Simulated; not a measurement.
# Nb6PtGe at 2 levels of theory: results, times and hardware

The system is a crystal of composition Nb6PtGe. A run at the r²SCAN level (8 atoms, 8×8×8 k mesh) finished in 97 s, on 2 threads of an Arm Neoverse N1. Every run below took under five minutes.

Cell: 8 atoms, space group Pm-3, edges of 5.193 Å, angles of 90°, 17.51 Å³ per atom. Single points with forces, stress, Bader charges and fields on a grid, run with an electronic-structure code. Settings: an 8×8×8 k mesh; no spin polarisation. Each one ran with 2 threads of an Arm Neoverse N1.

| Method | Basis | Gap (eV) | Pressure (GPa) | Largest force (eV/Å) | Wall time |
| --- | --- | --- | --- | --- | --- |
| PBEsol | PAW, 420 eV | none | −7.9 | 0.120 | 50 s |
| r²SCAN | PAW, 500 eV | none | −3.5 | 0.100 | 97 s |

No cost ratio is given, since the runs differ in settings.

The r²SCAN run was launched with `dft run input.yaml --threads 2 --pin off --max-ram 4096MiB --backend cpu --events-out ev --progress --plain --runs-dir out`.

Each time is the wall time of a single run on a shared host, where other jobs can slow it. The program was a development build of December 2026, and later builds may differ in speed. The results hold for the settings shown, and need not be converged.
